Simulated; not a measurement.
# C2H5CaClSi at 2 levels of theory: results, times and hardware

C2H5CaClSi has 10 atoms, and is taken here as neutral and with spin multiplicity 1. A run at the CCSD(T)/def2-SVP level (113 basis functions) finished in 10 s, on 2 threads of an Arm Neoverse V2. Every run below took under a minute.

Neighbour distances include: Ca–Cl 2.44 Å, Ca–Si 2.75 Å, Ca–C 2.64 Å, Si–C 1.81 Å. Single points, computed with an electronic-structure code. Hardware for each run: 2 threads of an Arm Neoverse V2.

| Method | Basis | Energy (hartree) | Correlation energy (hartree) | Wall time | Notes |
| --- | --- | --- | --- | --- | --- |
| MP2 | def2-TZVPP (252 functions) | −1504.79246 | −0.86180 | 6.6 s | 17 frozen orbitals |
| CCSD(T) | def2-SVP (113 functions) | −1504.22140 | −0.71439 | 10 s | 17 frozen orbitals |

No ratio is drawn from the two times, since the runs differ in settings.

The CCSD(T)/def2-SVP run was launched with `dft run input.yaml --threads 2 --pin off --max-ram 4350MiB --events-out events.jsonl --progress --plain --runs-dir runs`.

Times are wall-clock times, each measured once on a host shared with other jobs, which makes it rough. The program was a development build of December 2026, and later builds may differ in speed. Unless noted, its times include a search for a lower state from other starts. The results hold for the settings shown, and need not be converged.
